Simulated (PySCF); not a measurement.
# How long does PBE0 take for C7H15B?

C7H15B (SMILES CCCBC1CCC1) has 23 atoms, and is taken here as neutral and with spin multiplicity 1. An NMR calculation at the PBE0/pcSseg-1 level (211 basis functions) needed 85 s in PySCF, on 1 thread of an Arm Neoverse N1. Every run below took under five minutes.

Neighbour distances: C–C 1.52 to 1.55 Å, B–C 1.56 Å, C–H 1.10 to 1.11 Å, B–H 1.22 Å. NMR calculations, run with PySCF 2.14.0 (with in-house routines). Settings: pcSseg-1 (211 functions); density fitting. Hardware for each run: 1 thread of an Arm Neoverse N1.

| Method | Mean C shielding (ppm) | Mean H shielding (ppm) | HOMO–LUMO gap (eV) | Wall time | Notes |
| --- | --- | --- | --- | --- | --- |
| PBE0 | 156.6 | 29.30 | 7.16 | 85 s | also field gradients and fields on a grid |
| ωB97X-D | 158.0 | 29.49 | 10.93 | 85 s |  |

No cost ratio is given, since the runs differ in settings.

Each time is the wall time of a single run on a host shared with other jobs, which makes it rough. The results hold for the settings shown, and need not be converged.
